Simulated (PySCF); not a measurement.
# B2Si2NH10 at 7 levels of theory: results, times and hardware

B2Si2NH10 (SMILES [BH3-]BN([SiH3])[SiH3]) has 15 atoms, and is taken here with a charge of −1 and with spin multiplicity 1. A run at the B2PLYP/3-21G level (73 basis functions) took 23 s in PySCF, on 1 thread of an Intel Xeon at 2.7 GHz.

Neighbour distances include: Si–N 1.72 to 1.74 Å, B–N 1.47 Å, B–B 1.67 Å, Si–H 1.46 to 1.49 Å. Single points, run with PySCF 2.14.0. Hardware for each run: 1 thread of an Intel Xeon at 2.7 GHz.

| Method | Basis | Energy (hartree) | HOMO–LUMO gap (eV) | Wall time | Notes |
| --- | --- | --- | --- | --- | --- |
| BLYP | 6-31G* (98 functions) | −689.36806 | 3.81 | 66 s | also forces |
| PBE | 6-31G* (98 functions) | −688.97951 | 3.80 | 69 s | also forces |
| r²SCAN | 6-31G* (98 functions) | −689.33869 | 4.49 | 88 s | also forces |
| HF | def2-SVP (128 functions) | −687.28670 | 12.65 | 22 s | also forces |
| B3LYP | 6-31G* (98 functions) | −689.52220 | 5.47 | 58 s | also forces |
| PBE0 | def2-SVP (128 functions) | −688.85991 | 6.09 | 71 s | also forces |
| B2PLYP | 3-21G (73 functions) | −685.34459 | – | 23 s | 13 frozen orbitals |

With matching settings and hardware, r²SCAN/6-31G* took about 1.3 times as long as PBE/6-31G*, and B3LYP/6-31G* about 0.84 times. A ratio under one can come from fewer iterations or a quieter host. No ratio to PBE/6-31G* is drawn for PBE0/def2-SVP or B2PLYP/3-21G, since the runs differ in settings.

The B2PLYP/3-21G run was launched with `OMP_NUM_THREADS=1 python run.py`.

Times are wall-clock times, each measured once on a shared host, where other jobs can slow it. The results hold for the settings shown, and need not be converged.
